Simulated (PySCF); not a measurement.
# TiH2SCl4 at 9 levels of theory: results, times and hardware

TiH2SCl4 has 8 atoms, and is taken here as neutral and with spin multiplicity 1. A run at the CCSD(T)/def2-SVP level (131 basis functions) finished in 1.8 min in PySCF, on 2 threads of an Intel Xeon 6975P-C (Granite Rapids). Every run below took under five minutes.

Neighbour distances: Ti–Cl 2.18 to 2.20 Å, Ti–S 2.85 Å, S–H 1.34 Å. Single points, computed with PySCF 2.14.0. Settings: density fitting. Hardware for each run: 2 threads of an Intel Xeon 6975P-C (Granite Rapids).

| Method | Basis | Energy (hartree) | Correlation energy (hartree) | HOMO–LUMO gap (eV) | Dipole (D) | Wall time | Notes |
| --- | --- | --- | --- | --- | --- | --- | --- |
| PBE-D4 | def2-TZVPP (302 functions) | −3088.89764 | – | 2.82 | 3.17 | 23 s |  |
| SVWN5 | def2-TZVPP (302 functions) | −3080.71688 | – | 2.73 | 3.19 | 17 s |  |
| r²SCAN-D4 | def2-TZVPP (302 functions) | −3089.85743 | – | 3.11 | 3.29 | 38 s |  |
| B3LYP-D4 | def2-TZVPP (302 functions) | −3090.12585 | – | 4.42 | 3.25 | 22 s |  |
| PBE0-D4 | def2-TZVPP (302 functions) | −3089.07258 | – | 4.89 | 3.33 | 21 s |  |
| ωB97M-V | def2-TZVPP (302 functions) | −3089.82709 | – | 9.08 | 3.26 | 94 s |  |
| B2PLYP | def2-TZVPP (302 functions) | −3089.20710 | – | – | – | 23 s | 30 frozen orbitals |
| MP2 | def2-TZVPP (302 functions) | −3086.81680 | −1.40288 | – | – | 8.1 s | 30 frozen orbitals |
| CCSD(T) | def2-SVP (131 functions) | −3085.61729 | −1.10347 | – | – | 1.8 min | 30 frozen orbitals |

At the same numerical settings on the same kind of machine, ωB97M-V/def2-TZVPP took about 4.2 times as long as PBE-D4/def2-TZVPP, B2PLYP/def2-TZVPP about as long and MP2/def2-TZVPP about 0.36 times. A ratio under one can come from fewer iterations or a quieter host. No ratio to PBE-D4/def2-TZVPP is drawn for CCSD(T)/def2-SVP, since the runs differ in settings.

The CCSD(T)/def2-SVP run was launched with `python input.py`.

Times are wall-clock times, each measured once on a host shared with other jobs, which makes it rough. The results hold for the settings shown, and need not be converged.
